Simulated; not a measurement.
# How long does CCSD(T) take for C4H6S?

C4H6S (SMILES C#CC(C)S) has 11 atoms, and is taken here as neutral and with spin multiplicity 1. A run at the CCSD(T)/def2-SVP level (104 basis functions) took 14 s, on 2 threads of an Intel Xeon Platinum 8375C (Ice Lake). Every run below took under a minute.

Neighbour distances: C–S 1.87 Å, C–C 1.22 to 1.53 Å, S–H 1.36 Å, C–H 1.08 to 1.11 Å. Single points, run with an electronic-structure code. Hardware for each run: 2 threads of an Intel Xeon Platinum 8375C (Ice Lake).

| Method | Basis | Energy (hartree) | Correlation energy (hartree) | Wall time | Notes |
| --- | --- | --- | --- | --- | --- |
| MP2 | def2-TZVPP (250 functions) | −553.32041 | −0.83039 | 11 s | 9 frozen orbitals |
| CCSD(T) | def2-SVP (104 functions) | −552.93021 | −0.75001 | 14 s | 9 frozen orbitals |

No cost ratio is given, since the runs differ in settings.

Another geometry was used too. Neighbour distances: C–S 1.86 Å, C–C 1.20 to 1.52 Å, S–H 1.33 Å, C–H 1.05 to 1.09 Å. Single point, run with an electronic-structure code. Settings: def2-SVP (104 functions); no search from other starts. r²SCAN-D4 took 2.2 s on 2 threads of an Intel Xeon Platinum 8375C (Ice Lake). Result: energy −553.78247 hartree, HOMO–LUMO gap 5.43 eV.

The CCSD(T)/def2-SVP run was launched with `dft run input.yaml --threads 2 --pin off --max-ram 5220MiB --events-out events.jsonl --progress --plain --runs-dir runs`.

Times are wall-clock times, each measured once on a host shared with other jobs, which makes it rough. The times of the program are those of a development build of December 2026. Unless noted, its times include a search for a lower state from other starts. The results hold for the settings shown, and need not be converged.
